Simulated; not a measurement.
# What r²SCAN and PBE0 cost for CH3GaInSi

CH3GaInSi has 7 atoms, and is taken here with a charge of +1 and with spin multiplicity 3, which need not be its ground state. A run at the PBE0/def2-TZVPD level (217 basis functions) needed 23 s, on 2 threads of an Intel Xeon Platinum 8259CL (Cascade Lake). Every run below took under a minute.

Neighbour distances include: In–Si 3.04 Å, Ga–C 2.24 Å, Si–C 1.80 Å, Si–H 1.51 Å. Single point, run with an electronic-structure code. Settings: def2-TZVPD (217 functions); unrestricted; core potential. PBE0 took 23 s on 2 threads of an Intel Xeon Platinum 8259CL (Cascade Lake). Result: energy −2443.68880 hartree.

Another geometry was used too. Neighbour distances include: In–Si 2.88 Å, Ga–C 2.28 Å, Si–C 1.88 Å, Si–H 1.50 Å. Single point, run with an electronic-structure code. Settings: def2-SVP (105 functions); unrestricted; no search from other starts; core potential. r²SCAN-D4 took 6.3 s on 2 threads of an Intel Xeon Platinum 8259CL (Cascade Lake). Result: energy −2443.72635 hartree.

The PBE0/def2-TZVPD run was launched with `dft run input.yaml --threads 2 --pin off --max-ram 4350MiB --events-out events.jsonl --progress --plain --runs-dir runs`.

Each time is the wall time of a single run on a shared host, where other jobs can slow it. The program was a development build of December 2026, and later builds may differ in speed. Unless noted, its times include a search for a lower state from other starts. Results belong to these settings; their convergence is not shown here.
